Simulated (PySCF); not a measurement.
# What PBE and TPSSh cost for DyH12O6

DyH12O6 has 19 atoms, and is taken here with a charge of +3 and with spin multiplicity 1. A run at the TPSSh level (177 basis functions) took 18 s in PySCF, on 4 threads of an Intel Xeon 6975P-C (Granite Rapids), building on an earlier run. Every run below took under a minute.

Neighbour distances: Dy–O 2.35 Å, O–H 0.98 Å. Single points with forces, run with PySCF 2.14.0. Settings: Dy lcecp-1-SVP with ECP55, O def2-SVP, H def2-SVP (177 functions); density fitting; 9 f electrons in the core, outside the multiplicity; started from an earlier run. Each run used 4 threads of an Intel Xeon 6975P-C (Granite Rapids).

| Method | Energy (hartree) | HOMO–LUMO gap (eV) | Wall time |
| --- | --- | --- | --- |
| PBE | −494.01079 | 7.01 | 12 s |
| revPBE | −494.37680 | 7.06 | 12 s |
| r²SCAN | −494.28882 | 7.77 | 20 s |
| TPSSh | −494.47470 | 8.48 | 18 s |

No ratio to PBE is drawn for r²SCAN or TPSSh, because of a start from an earlier run.

The TPSSh run was launched with `OMP_NUM_THREADS=4 python run.py`.

Times are wall-clock times, each measured once on a host shared with other jobs, which makes it rough. Results belong to these settings; their convergence is not shown here.
